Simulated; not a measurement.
# C2H2O2S: results and run times by method

C2H2O2S (SMILES O=C1OCS1) has 7 atoms, and is taken here as neutral and with spin multiplicity 1. A run at the CCSD(T)/def2-TZVPP level (194 basis functions) took 94 s, on 2 threads of an Arm Neoverse V1. Every run below took under five minutes.

Neighbour distances: C–S 1.79 to 1.81 Å, C–O 1.18 to 1.43 Å, C–H 1.09 Å. Single points, computed with an electronic-structure code. Hardware for each run: 2 threads of an Arm Neoverse V1.

| Method | Basis | Energy (hartree) | Correlation energy (hartree) | HOMO–LUMO gap (eV) | Dipole (D) | Wall time | Notes |
| --- | --- | --- | --- | --- | --- | --- | --- |
| BLYP-D4 | def2-TZVPP (194 functions) | −626.12012 | – | 4.65 | – | 2.4 s |  |
| revPBE-D4 | def2-TZVPP (194 functions) | −626.03978 | – | 4.73 | – | 2.6 s |  |
| B97M-V | def2-TZVPP (194 functions) | −626.00758 | – | 5.31 | – | 12 s |  |
| r²SCAN-D4 | def2-TZVPP (194 functions) | −626.01276 | – | 5.16 | 3.71 | 6.5 s | also forces |
| HSE06-D4 | def2-TZVPP (194 functions) | −625.75277 | – | 6.20 | – | 3.7 s |  |
| PBE0-D4 | def2-TZVPP (194 functions) | −625.77074 | – | 6.99 | – | 3.6 s |  |
| r²SCANh-D4 | def2-TZVPP (194 functions) | −625.99478 | – | 6.01 | – | 6.5 s |  |
| PBE-QIDH | def2-TZVPP (194 functions) | −625.64116 | – | – | – | 7.0 s | 9 frozen orbitals |
| MP2 | def2-QZVPP (358 functions) | −625.28535 | −1.01932 | – | – | 21 s | 9 frozen orbitals |
| RPA@PBE | def2-TZVPP (194 functions) | −625.65024 | −1.47236 | – | – | 6.0 s | 9 frozen orbitals |
| CCSD(T) | def2-TZVPP (194 functions) | −625.25385 | −1.00893 | – | – | 94 s | 9 frozen orbitals |

At the same numerical settings on the same kind of machine, PBE-QIDH/def2-TZVPP took about 3.0 times as long as BLYP-D4/def2-TZVPP, RPA@PBE/def2-TZVPP about 2.6 times and CCSD(T)/def2-TZVPP about 40 times. No ratio to BLYP-D4/def2-TZVPP is drawn for r²SCAN-D4/def2-TZVPP or MP2/def2-QZVPP, since the runs differ in settings.

The CCSD(T)/def2-TZVPP run was launched with `dft run in.yaml --threads 2 --pin off --events-out ev --progress --plain --max-ram 4352MiB`.

Times are wall-clock times, each measured once on a shared host, where other jobs can slow it. The program was a development build of December 2026, and later builds may differ in speed. Unless noted, its times include a search for a lower state from other starts. Results belong to these settings; their convergence is not shown here.
